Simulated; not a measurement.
# HfSi3O8: results and run times by method

The system is a periodic cell of composition HfSi3O8. A run at the HSE06 level (12 atoms, 4×4×4 k mesh) took 75 s, on one NVIDIA H100 GPU and 2 threads of an AMD EPYC 7R13 (Zen 3). Every run below took under five minutes.

Cell: 12 atoms, space group P1, edges of 4.873, 4.345 and 5.321 Å, angles of 83.7°, 99.6° and 86°, 9.16 Å³ per atom. Single points with forces, stress and bands on a path, computed with an electronic-structure code. Settings: no spin polarisation. Each run used one NVIDIA H100 GPU and 2 threads of an AMD EPYC 7R13 (Zen 3).
- PBE (plane waves to 420 eV with PAW; 6×6×6 mesh): 13 s; gap 4.44 eV, pressure 7.7 GPa, largest force 0.278 eV/Å
- r²SCAN (plane waves to 500 eV with PAW; 6×6×6 mesh; also fields on a grid): 17 s; gap 5.00 eV, pressure 0.0 GPa, largest force 0.002 eV/Å
- HSE06 (plane waves to 420 eV with PAW; 4×4×4 mesh): 75 s; gap 6.22 eV, pressure −0.9 GPa, largest force 0.129 eV/Å
- PBE0 (plane waves to 420 eV with PAW; 4×4×4 mesh): 88 s; gap 7.00 eV, pressure −0.9 GPa, largest force 0.139 eV/Å

No ratio to PBE is drawn for r²SCAN, HSE06 or PBE0, since the runs differ in settings.

Starting cell: 12 atoms, space group P1, edges of 4.924, 4.389 and 5.376 Å, angles of 83.6°, 99.7° and 86°, 9.45 Å³ per atom. Relaxation of cell and atoms, run with an electronic-structure code. Further output: fields on a grid. Settings: plane waves to 500 eV with PAW; a 6×6×4 k mesh; no spin polarisation. r²SCAN took 38 s on one NVIDIA H100 GPU and 2 threads of an AMD EPYC 7R13 (Zen 3). Result: relaxed volume 9.16 Å³/atom, gap 5.00 eV.

Each time is the wall time of a single run on a shared host, where other jobs can slow it. Other jobs may have used the GPU too. The times of the program are those of a development build of December 2026. Gaps are read on the k mesh, which can miss the band edges. Results belong to these settings; their convergence is not shown here.
